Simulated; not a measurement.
# Timings for C2H3AlO: PBE, CCSD(T) and more

C2H3AlO has 7 atoms, and is taken here with a charge of +1 and with spin multiplicity 2. A run at the CCSD(T)/def2-TZVPP level (177 basis functions) finished in 2.2 min, on 2 threads of an Arm Neoverse V1. Every run below took under five minutes.

Neighbour distances include: Al–O 1.78 Å, Al–C 1.89 to 2.15 Å, C–O 1.37 Å, C–C 1.35 Å. Single points, run with an electronic-structure code. Settings: unrestricted. Each run used 2 threads of an Arm Neoverse V1.

| Method | Basis | Energy (hartree) | Correlation energy (hartree) | Wall time | Notes |
| --- | --- | --- | --- | --- | --- |
| PBE-D4 | def2-TZVPP (177 functions) | −395.08417 | – | 5.0 s |  |
| r²SCAN-D4 | def2-TZVPP (177 functions) | −395.29178 | – | 12 s |  |
| B3LYP-D4 | def2-TZVPP (177 functions) | −395.42906 | – | 5.5 s |  |
| PBE0-D4 | def2-TZVPP (177 functions) | −395.11140 | – | 5.5 s |  |
| ωB97M-V | def2-TZVPP (177 functions) | −395.33017 | – | 20 s |  |
| B2PLYP | def2-TZVPP (177 functions) | −395.16536 | – | 16 s | 8 frozen orbitals |
| MP2 | def2-QZVPP (331 functions) | −394.65802 | −0.60759 | 39 s | 8 frozen orbitals |
| CCSD(T) | def2-TZVPP (177 functions) | −394.65759 | −0.62115 | 2.2 min | 8 frozen orbitals |

No ratio to PBE-D4/def2-TZVPP is drawn for the higher levels, because of different settings or searches for a lower state.

The CCSD(T)/def2-TZVPP run was launched with `dft run in.yaml --threads 2 --pin off --events-out ev --progress --plain --max-ram 4352MiB`.

Each time is the wall time of a single run on a host shared with other jobs, which makes it rough. The program was a development build of December 2026, and later builds may differ in speed. Unless noted, its times include a search for a lower state from other starts. The results hold for the settings shown, and need not be converged.
